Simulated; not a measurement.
# How long does PBE0 take for C8H4N2O5W?

C8H4N2O5W has 20 atoms, and is taken here with a charge of +1 and with spin multiplicity 2. A run at the PBE0-D4/def2-SVP level (262 basis functions) needed 37 s, on 4 threads of an Arm Neoverse V2. Every run below took under a minute.

Neighbour distances include: W–C 2.04 to 2.23 Å, C–O 1.16 to 1.17 Å, C–N 1.37 to 1.39 Å, C–C 1.37 Å. Single points, run with an electronic-structure code. Settings: def2-SVP (262 functions); unrestricted; no search from other starts; core potential. Each one ran with 4 threads of an Arm Neoverse V2.

| Method | Energy (hartree) | Wall time | Notes |
| --- | --- | --- | --- |
| PBE-D4 | −858.48000 | 16 s | started from an earlier run |
| r²SCAN-D4 | −858.88372 | 38 s | started from an earlier run |
| PBE0-D4 | −858.37805 | 37 s |  |

No ratio to PBE-D4 is drawn for r²SCAN-D4 or PBE0-D4, because of different settings or a start from an earlier run.

The PBE0-D4 run was launched with `dft run in.yaml --threads 4 --pin off --events-out ev --progress --plain --max-ram 6963MiB`.

Each time is the wall time of a single run on a shared host, where other jobs can slow it. The program was a development build of December 2026, and later builds may differ in speed. The results hold for the settings shown, and need not be converged.
